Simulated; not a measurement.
# The cost of calculations on BH4OF

BH4OF has 7 atoms, and is taken here as neutral and with spin multiplicity 1. A geometry optimisation at the BHLYP-D4/def2-TZVP level (117 basis functions) needed 7.4 s, on 4 threads of an Arm Neoverse V2.

Neighbour distances at the start include: B–F 1.32 Å, B–O 1.34 Å, O–H 0.95 Å, B–H 1.18 Å. No bond of normal length joins BH2OF and H2, which come within 2.13 Å. Geometry optimisation, run with an electronic-structure code. Settings: def2-TZVP (117 functions). BHLYP-D4 took 7.4 s on 4 threads of an Arm Neoverse V2. Result: energy −202.40704 hartree, dipole 1.03 D.

Neighbour distances at the start include: B–F 1.35 Å, B–O 1.38 Å, O–H 0.98 Å, B–H 1.21 Å. No bond of normal length joins BH2OF and H2, which come within 2.20 Å. Geometry optimisation, run with an electronic-structure code. Settings: cc-pVDZ (62 functions). PBE-D4 took 61 s on 1 thread of an Arm Neoverse V1. Result: energy −202.17620 hartree, dipole 1.17 D.

The BHLYP-D4/def2-TZVP run was launched with `dft run input.yaml --threads 4 --pin off --max-ram 5120MiB --backend cpu --events-out ev --progress --plain --runs-dir out`.

Times are wall-clock times, each measured once on a shared host, where other jobs can slow it. The times of the program are those of a development build of December 2026. Unless noted, its times include a search for a lower state from other starts. The results hold for the settings shown, and need not be converged.
